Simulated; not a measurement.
# What HF and r²SCAN cost for CHAlNSe

CHAlNSe (SMILES [Se][Al]1[CH]=[N]1) has 5 atoms, and is taken here as neutral and with spin multiplicity 2. A run at the r²SCAN-D4/def2-SVP level (83 basis functions) needed 7.2 s, on 1 thread of an Arm Neoverse V1.

Neighbour distances include: Al–Se 2.18 Å, Al–N 1.90 Å, Al–C 2.14 Å, C–N 1.25 Å. Single points, computed with an electronic-structure code. Settings: unrestricted. Hardware for each run: 1 thread of an Arm Neoverse V1.

| Method | Basis | Energy (hartree) | Wall time | Notes |
| --- | --- | --- | --- | --- |
| r²SCAN-D4 | def2-SVP (83 functions) | −2736.89906 | 7.2 s | no search from other starts |
| HF | STO-3G (38 functions) | −2704.24209 | 1.5 s |  |

No cost ratio is given, since the runs differ in settings.

The r²SCAN-D4/def2-SVP run was launched with `dft run input.yaml --threads 1 --pin off --max-ram 2610MiB --events-out events.jsonl --progress --plain --runs-dir runs`.

Each time is the wall time of a single run on a shared host, where other jobs can slow it. The times of the program are those of a development build of December 2026. Unless noted, its times include a search for a lower state from other starts. Results belong to these settings; their convergence is not shown here.
